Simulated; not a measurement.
# Timings for CH4INOSi: BLYP and B97

CH4INOSi has 9 atoms, and is taken here with a charge of +1 and with spin multiplicity 2. A run at the B97/x2c-TZVPPall level (251 basis functions) took 44 s, on 4 threads of an Intel Xeon Platinum 8488C (Sapphire Rapids). Every run below took under a minute.

Neighbour distances include: Si–I 2.42 Å, Si–O 1.64 Å, Si–N 1.68 Å, Si–C 1.80 Å. Single point with forces, run with an electronic-structure code. Settings: x2c-TZVPPall (251 functions); unrestricted. B97 took 44 s on 4 threads of an Intel Xeon Platinum 8488C (Sapphire Rapids). Result: energy −7576.06333 hartree.

Another geometry was used too. Neighbour distances include: Si–I 2.39 Å, Si–O 1.66 Å, Si–N 1.74 Å, Si–C 1.91 Å. The geometry need not be a minimum. Single point with forces, run with an electronic-structure code. Settings: STO-3G (55 functions); unrestricted. BLYP-D3(BJ) took 3.2 s on 4 threads of an Intel Xeon Platinum 8488C (Sapphire Rapids). Result: energy −7306.71099 hartree.

The B97/x2c-TZVPPall run was launched with `dft run in.yaml --threads 4 --pin off --events-out ev --progress --plain --max-ram 10444MiB`.

Each time is the wall time of a single run on a shared host, where other jobs can slow it. The times of the program are those of a development build of December 2026. Unless noted, its times include a search for a lower state from other starts. Results belong to these settings; their convergence is not shown here.
